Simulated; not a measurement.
# CH6NOS: results and run times by method

CH6NOS (SMILES CNS[OH2+]) has 10 atoms, and is taken here with a charge of +1 and with spin multiplicity 1. A run at the r²SCAN-D4/def2-SVP level (90 basis functions) took 1.4 s, on 1 thread of an Intel Xeon Platinum 8488C (Sapphire Rapids). Every run below took under ten seconds.

Neighbour distances include: S–O 2.10 Å, N–S 1.56 Å, C–N 1.44 Å, O–H 0.97 Å. Single points, run with an electronic-structure code. Hardware for each run: 1 thread of an Intel Xeon Platinum 8488C (Sapphire Rapids).
- r²SCAN-D4 (def2-SVP, 90 functions; no search from other starts): 1.4 s; energy −569.20176 hartree
- HF (STO-3G, 30 functions): 0.16 s; energy −561.41827 hartree

No ratio is drawn from the two times, since the runs differ in settings.

The r²SCAN-D4/def2-SVP run was launched with `dft run input.yaml --threads 1 --pin off --max-ram 2610MiB --events-out events.jsonl --progress --plain --runs-dir runs`.

Each time is the wall time of a single run on a host shared with other jobs, which makes it rough. The times of the program are those of a development build of December 2026. Unless noted, its times include a search for a lower state from other starts. The results hold for the settings shown, and need not be converged.
